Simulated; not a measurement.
# What PBE and HSE06 cost for BeSi17N23

The system is a supercell of composition BeSi17N23. A run at the HSE06 level (41 atoms, 1×1×1 shifted k mesh) finished in 46 s, on 8 threads of an Intel Xeon Platinum 8259CL (Cascade Lake). Every run below took under a minute.

Cell: 41 atoms, edges of 7.663, 7.663 and 8.778 Å, angles of 90°, 90° and 120°, 10.89 Å³ per atom. Single points with forces, computed with an electronic-structure code. Settings: spin-polarised; total moment held. Hardware for each run: 8 threads of an Intel Xeon Platinum 8259CL (Cascade Lake).

| Method | Basis | k mesh | Gap (eV) | Largest force (eV/Å) | Net moment (μB) | Wall time |
| --- | --- | --- | --- | --- | --- | --- |
| PBE | PAW (an earlier set), 420 eV | 2×2×2 shifted | 0.10 | 0.236 | 1.00 | 10 s |
| r²SCAN | PAW (an earlier set), 500 eV | 1×1×1 shifted | 0.26 | 0.699 | 1.00 | 10 s |
| HSE06 | PAW (an earlier set), 420 eV | 1×1×1 shifted | 1.01 | 1.157 | 1.00 | 46 s |

No ratio to PBE is drawn for r²SCAN or HSE06, since the runs differ in settings.

The HSE06 run was launched with `dft run input.yaml --threads 8 --pin off --max-ram 18841MiB --backend cpu --events-out ev --progress --plain --runs-dir out`.

Times are wall-clock times, each measured once on a host shared with other jobs, which makes it rough. The times of the program are those of a development build of December 2026. With spin, its times can include a search for a lower state. Gaps lie between the cell's highest filled and lowest empty level on the k mesh. The 1×1×1 mesh is coarse, and a denser one would cost more. The results hold for the settings shown, and need not be converged.
